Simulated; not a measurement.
# The cost of calculations on CH4LiN

CH4LiN has 7 atoms, and is taken here as neutral and with spin multiplicity 1. A run at the r²SCAN-D4/def2-SVP level (57 basis functions) finished in 2.2 s, on 1 thread of an Intel Xeon at 2.5 GHz (Skylake/Cascade Lake). Every run below took under ten seconds.

Neighbour distances include: C–N 1.25 Å, Li–N 1.99 Å, Li–C 2.36 Å, N–H 1.01 Å. Single points, computed with an electronic-structure code. Each run used 1 thread of an Intel Xeon at 2.5 GHz (Skylake/Cascade Lake).

| Method | Basis | Energy (hartree) | Wall time | Notes |
| --- | --- | --- | --- | --- |
| r²SCAN-D4 | def2-SVP (57 functions) | −102.57280 | 2.2 s | no search from other starts |
| HF | STO-3G (19 functions) | −100.74430 | 0.23 s |  |

No cost ratio is given, since the runs differ in settings.

The r²SCAN-D4/def2-SVP run was launched with `dft run input.yaml --threads 1 --pin off --max-ram 2610MiB --events-out events.jsonl --progress --plain --runs-dir runs`.

Each time is the wall time of a single run on a shared host, where other jobs can slow it. The times of the program are those of a development build of December 2026. Unless noted, its times include a search for a lower state from other starts. Results belong to these settings; their convergence is not shown here.
